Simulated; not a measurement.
# How long does r²SCAN take for Rb2GeF6?

The system is a crystal of composition Rb2GeF6. A relaxation of cell and atoms at the r²SCAN+rVV10 level (9 atoms, 6×6×6 k mesh) took 30 s, on 4 threads of an Arm Neoverse V1. Every run below took under a minute.

Starting cell: 9 atoms, space group Fm-3m, edges of 6.035 Å, angles of 60°, 17.27 Å³ per atom. Relaxation of cell and atoms, run with an electronic-structure code. Settings: plane waves to 500 eV with PAW; a 6×6×6 k mesh; no spin polarisation. r²SCAN+rVV10 took 30 s on 4 threads of an Arm Neoverse V1. Result: relaxed volume 16.40 Å³/atom, gap 7.36 eV.

Starting cell: 9 atoms, space group Fm-3m, edges of 5.970 Å, angles of 60°, 16.72 Å³ per atom. Relaxation of cell and atoms, run with an electronic-structure code. Settings: plane waves to 420 eV with PAW; a 6×6×6 k mesh; no spin polarisation. PBE took 38 s on 2 threads of an Arm Neoverse V2. Result: relaxed volume 18.71 Å³/atom, gap 6.00 eV.

The r²SCAN+rVV10 run was launched with `dft run input.yaml --threads 4 --pin off --max-ram 4608MiB --backend cpu --events-out ev --progress --plain --runs-dir out`.

Each time is the wall time of a single run on a shared host, where other jobs can slow it. The program was a development build of December 2026, and later builds may differ in speed. Gaps are read on the k mesh, which can miss the band edges. The results hold for the settings shown, and need not be converged.
